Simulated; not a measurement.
# How long does CCSD(T) take for BNH3Te?

BNH3Te (SMILES B1[NH2+][Te]1) has 6 atoms, and is taken here with a charge of +1 and with spin multiplicity 1. A run at the CCSD(T)/def2-TZVPP level (154 basis functions) took 34 s, on 2 threads of an Arm Neoverse V1. Every run below took under a minute.

Neighbour distances include: N–Te 2.17 Å, B–Te 2.06 Å, B–N 1.50 Å, N–H 1.02 Å. Single points, run with an electronic-structure code. Settings: def2-TZVPP (154 functions); core potential. Each one ran with 2 threads of an Arm Neoverse V1.

| Method | Energy (hartree) | Correlation energy (hartree) | HOMO–LUMO gap (eV) | Wall time | Notes |
| --- | --- | --- | --- | --- | --- |
| PBE-D4 | −349.07472 | – | – | 1.5 s |  |
| r²SCAN-D4 | −349.23921 | – | – | 3.1 s |  |
| B3LYP-D4 | −349.28326 | – | – | 2.1 s |  |
| PBE0-D4 | −349.09619 | – | 4.38 | 1.8 s |  |
| ωB97M-V | −349.11725 | – | – | 6.5 s |  |
| CCSD(T) | −348.42838 | −0.77666 | – | 34 s | 6 frozen orbitals |

At the same numerical settings on the same kind of machine, r²SCAN-D4 took about 2.0 times as long as PBE-D4, ωB97M-V about 4.3 times and CCSD(T) about 23 times.

The CCSD(T) run was launched with `dft run in.yaml --threads 2 --pin off --events-out ev --progress --plain --max-ram 4352MiB`.

Times are wall-clock times, each measured once on a host shared with other jobs, which makes it rough. The program was a development build of December 2026, and later builds may differ in speed. Unless noted, its times include a search for a lower state from other starts. The results hold for the settings shown, and need not be converged.
